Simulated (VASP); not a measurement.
# Timings for K2MgZnF6: PBEsol and HSE06

The system is a periodic cell of composition K2MgZnF6. A run at the HSE06 level (40 atoms, 1×1×1 k mesh) needed 22 min in VASP, with 1 MPI rank on an Intel Xeon (Emerald Rapids).

Cell: 40 atoms, edges of 8.046 Å, angles of 90°, 13.02 Å³ per atom. Single points with forces and stress, computed with VASP 6.6.1. Settings: plane waves to 520 eV with PAW (F, K_sv, Mg, Zn); no spin polarisation.

| Method | k mesh | Gap (eV) | Pressure (GPa) | Largest force (eV/Å) | Wall time | Hardware | Notes |
| --- | --- | --- | --- | --- | --- | --- | --- |
| PBEsol | 1×1×1 shifted | 5.61 | 0.0 | 0.083 | 28 min | 1 MPI rank, Intel Xeon Platinum 8259CL (Cascade Lake) | symmetry off; also fields on a grid |
| HSE06 | 1×1×1 | 7.23 | 1.2 | 0.168 | 22 min | 1 MPI rank, Intel Xeon (Emerald Rapids) | PRECFOCK = Fast |

No cost ratio is given, since the runs differ in hardware and settings. The time of HSE06 includes a first step with PBE, which took 3.6 min.

Each step of the HSE06 run was launched with `mpirun -np 1 vasp_gam > vasp.out`.

Times are wall-clock times, each measured once on a host shared with other jobs, which makes it rough. Gaps are read on the k mesh, which can miss the band edges. The 1×1×1 mesh is coarse, and a denser one would cost more. Results belong to these settings; their convergence is not shown here.
